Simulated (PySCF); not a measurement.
# What r²SCAN and PBE0 cost for C3H3N2S

C3H3N2S (SMILES N#CC(N)=C[S-]) has 9 atoms, and is taken here with a charge of −1 and with spin multiplicity 1. A run at the PBE0-D3(BJ)/ma-def2-TZVP level (234 basis functions) finished in 22 s in PySCF, on 1 thread of an AMD EPYC. Every run below took under a minute.

Neighbour distances include: C–S 1.72 Å, C–N 1.19 to 1.43 Å, C–C 1.39 to 1.42 Å, N–H 1.03 to 1.04 Å. Single points, computed with PySCF 2.14.0 (with in-house routines). Settings: density fitting. Each one ran with 1 thread of an AMD EPYC.

| Method | Basis | Energy (hartree) | HOMO–LUMO gap (eV) | Wall time | Notes |
| --- | --- | --- | --- | --- | --- |
| r²SCAN | 6-31+G* (118 functions) | −623.73410 | 3.05 | 24 s | continuum solvent, 1,4-dioxane |
| CAM-B3LYP | def2-SVP (103 functions) | −623.43739 | 6.62 | 17 s |  |
| PBE0-D3(BJ) | ma-def2-TZVP (234 functions) | −623.55959 | 4.10 | 22 s |  |

No ratio to r²SCAN/6-31+G* is drawn for CAM-B3LYP/def2-SVP or PBE0-D3(BJ)/ma-def2-TZVP, since the runs differ in settings.

Each time is the wall time of a single run on a shared host, where other jobs can slow it. Results belong to these settings; their convergence is not shown here.
